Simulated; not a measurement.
# Timings for Ru14Si: LDA, r²SCAN and more

The system is a supercell of composition Ru14Si. A run at the r²SCAN level (15 atoms, 4×4×2 k mesh) finished in 8.5 s, on 8 threads of an Intel Xeon 6975P-C (Granite Rapids).

Cell: 15 atoms, edges of 5.445, 5.445 and 8.574 Å, angles of 90°, 90° and 120°, 14.68 Å³ per atom. Single points with forces, run with an electronic-structure code. Settings: a 4×4×2 k mesh; no spin polarisation. Each run used 8 threads of an Intel Xeon 6975P-C (Granite Rapids).
- LDA (plane waves to 420 eV with PAW (an earlier set)): 3.7 s; no gap, largest force 0.172 eV/Å
- PBEsol (plane waves to 420 eV with PAW (an earlier set)): 3.6 s; no gap, largest force 0.111 eV/Å
- r²SCAN (plane waves to 500 eV with PAW (an earlier set)): 8.5 s; no gap, largest force 0.097 eV/Å

No ratio to LDA is drawn for r²SCAN, since the runs differ in settings.

The r²SCAN run was launched with `dft run input.yaml --threads 8 --pin off --max-ram 18841MiB --backend cpu --events-out ev --progress --plain --runs-dir out`.

Each time is the wall time of a single run on a shared host, where other jobs can slow it. The program was a development build of December 2026, and later builds may differ in speed. The results hold for the settings shown, and need not be converged.
